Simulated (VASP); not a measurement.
# How long does r²SCAN take for RhPt2?

The system is a crystal of composition RhPt2. A run at the r²SCAN level (6 atoms, 9×9×9 k mesh) needed 5.2 min in VASP, with 1 MPI rank on an Intel Xeon. Every run below took under ten minutes.

Cell: 6 atoms, space group Fd-3m, edges of 4.814 Å, angles of 60°, 13.15 Å³ per atom. Single points, run with VASP 6.6.1. Settings: no spin polarisation.

| Method | Basis | k mesh | Gap (eV) | Pressure (GPa) | Wall time | Hardware |
| --- | --- | --- | --- | --- | --- | --- |
| LDA | PAW (Pt, Rh_pv), 500 eV | 5×5×5 | none | 65.4 | 27 s | 1 MPI rank, AMD EPYC (Zen 5) |
| r²SCAN | PAW (Pt, Rh_pv), 550 eV | 9×9×9 | none | 79.8 | 5.2 min | 1 MPI rank, Intel Xeon |

No ratio is drawn from the two times, since the runs differ in hardware and settings. The time of r²SCAN includes a first step with PBE, which took 70 s.

Each step of the r²SCAN run was launched with `mpirun -np 1 vasp_std > vasp.out`.

Times are wall-clock times, each measured once on a shared host, where other jobs can slow it. Results belong to these settings; their convergence is not shown here.
